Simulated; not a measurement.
C2H4BNOTe: results and run times by method

C2H4BNOTe (SMILES [TeH]B1CN=CO1) has 10 atoms, and is taken here as neutral and with spin multiplicity 1. A run at the CCSD(T)/def2-TZVPP level (261 basis functions) took 7.7 min, on 4 threads of an Arm Neoverse V1. Every run below took under ten minutes.

Neighbour distances include: B–Te 2.14 Å, C–O 1.38 Å, B–O 1.38 Å, C–N 1.26 to 1.47 Å. Single points, computed with an electronic-structure code. Settings: core potential. Hardware for each run: 4 threads of an Arm Neoverse V1.

Method      Basis                       Energy (hartree)  Correlation energy (hartree)  HOMO–LUMO gap (eV)  Dipole (D)  Wall time  Notes
LDA         def2-TZVPP (261 functions)  −499.25331        –                             3.96                –           1.8 s
revPBE-D4   def2-TZVPP (261 functions)  −501.61026        –                             4.07                –           3.0 s
B97M-V      def2-TZVPP (261 functions)  −501.57752        –                             4.59                –           13 s
r²SCAN-D4   def2-TZVPP (261 functions)  −501.58406        –                             4.55                0.75        7.0 s      also forces
HSE06-D4    def2-TZVPP (261 functions)  −501.33947        –                             5.23                –           4.9 s
PBE0-D4     def2-TZVPP (261 functions)  −501.35368        –                             6.00                –           4.3 s
r²SCANh-D4  def2-TZVPP (261 functions)  −501.55998        –                             5.26                –           8.0 s
PBE-QIDH    def2-TZVPP (261 functions)  −501.14497        –                             –                   –           9.0 s      9 frozen orbitals
MP2         def2-QZVPP (487 functions)  −500.73476        −1.52497                      –                   –           35 s       9 frozen orbitals
RPA@PBE     def2-TZVPP (261 functions)  −501.05083        −1.92299                      –                   –           11 s       9 frozen orbitals
CCSD(T)     def2-TZVPP (261 functions)  −500.55377        −1.35591                      –                   –           7.7 min    9 frozen orbitals

With matching settings and hardware, PBE-QIDH/def2-TZVPP took about 5.1 times as long as LDA/def2-TZVPP, RPA@PBE/def2-TZVPP about 6.0 times and CCSD(T)/def2-TZVPP about 260 times. No ratio to LDA/def2-TZVPP is drawn for r²SCAN-D4/def2-TZVPP or MP2/def2-QZVPP, since the runs differ in settings.

The CCSD(T)/def2-TZVPP run was launched with:
    dft run in.yaml --threads 4 --pin off --events-out ev --progress --plain --max-ram 10444MiB

Each time is the wall time of a single run on a host shared with other jobs, which makes it rough. The times of the program are those of a development build of December 2026. Unless noted, its times include a search for a lower state from other starts. Results belong to these settings; their convergence is not shown here.
